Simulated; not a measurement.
# How long does CCSD(T) take for C3H4F?

C3H4F has 8 atoms, and is taken here with a charge of −1 and with spin multiplicity 1. A run at the CCSD(T)/def2-TZVPPD level (219 basis functions) finished in 1.8 min, on 2 threads of an Arm Neoverse V2.

Neighbour distances: C–F 1.43 Å, C–C 1.32 to 1.50 Å, C–H 1.09 to 1.10 Å. Single points, computed with an electronic-structure code. Settings: def2-TZVPPD (219 functions). Each one ran with 2 threads of an Arm Neoverse V2.

| Method | Energy (hartree) | Correlation energy (hartree) | HOMO–LUMO gap (eV) | Wall time | Notes |
| --- | --- | --- | --- | --- | --- |
| PBE-D4 | −216.34706 | – | – | 2.2 s |  |
| r²SCAN-D4 | −216.47862 | – | – | 4.7 s |  |
| B3LYP-D4 | −216.60969 | – | – | 3.2 s |  |
| PBE0-D4 | −216.35296 | – | 3.75 | 3.0 s |  |
| ωB97M-V | −216.51173 | – | – | 9.0 s |  |
| CCSD(T) | −216.18403 | −0.82196 | – | 1.8 min | 4 frozen orbitals |

With matching settings and hardware, r²SCAN-D4 took about 2.1 times as long as PBE-D4, ωB97M-V about 4.1 times and CCSD(T) about 49 times. The highest filled level lies above zero in at least one run, where the extra charge is then held only by the finite basis.

The CCSD(T) run was launched with `dft run in.yaml --threads 2 --pin off --events-out ev --progress --plain --max-ram 4352MiB`.

Each time is the wall time of a single run on a shared host, where other jobs can slow it. The times of the program are those of a development build of December 2026. Unless noted, its times include a search for a lower state from other starts. The results hold for the settings shown, and need not be converged.
